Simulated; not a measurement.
ZnGeSi2H2 at 4 levels of theory: results, times and hardware

ZnGeSi2H2 (SMILES [SiH]1=[Ge]=[SiH][Zn]1) has 6 atoms, and is taken here as neutral and with spin multiplicity 1. A run at the CCSD(T)/def2-SVP level (109 basis functions) needed 17 s, on 2 threads of an Arm Neoverse V2. Every run below took under a minute.

Neighbour distances: Ge–Si 2.35 Å, Zn–Si 2.38 Å, Si–H 1.51 Å. Single points, computed with an electronic-structure code. Each one ran with 2 threads of an Arm Neoverse V2.

Method   Basis                       Energy (hartree)  Correlation energy (hartree)  HOMO–LUMO gap (eV)  Dipole (D)  Wall time  Notes
PBE0     def2-TZVPD (209 functions)  −4435.80078       –                             3.64                2.23        15 s       also forces
MP2      def2-TZVPP (224 functions)  −4433.43791       −1.31341                      –                   –           11 s       24 frozen orbitals
CCSD(T)  def2-SVP (109 functions)    −4432.22648       −0.81098                      –                   –           17 s       24 frozen orbitals

No ratio to PBE0/def2-TZVPD is drawn for MP2/def2-TZVPP or CCSD(T)/def2-SVP, since the runs differ in settings.

Another geometry was used too. Neighbour distances: Ge–Si 2.39 Å, Zn–Si 2.46 Å, Si–H 1.57 Å. Single point, run with an electronic-structure code. Settings: def2-SVP (109 functions); no search from other starts. r²SCAN-D4 took 3.6 s on 2 threads of an Arm Neoverse V2. Result: energy −4435.75299 hartree, HOMO–LUMO gap 2.02 eV.

The CCSD(T)/def2-SVP run was launched with:
    dft run input.yaml --threads 2 --pin off --max-ram 4350MiB --events-out events.jsonl --progress --plain --runs-dir runs

Each time is the wall time of a single run on a shared host, where other jobs can slow it. The times of the program are those of a development build of December 2026. Unless noted, its times include a search for a lower state from other starts. The results hold for the settings shown, and need not be converged.
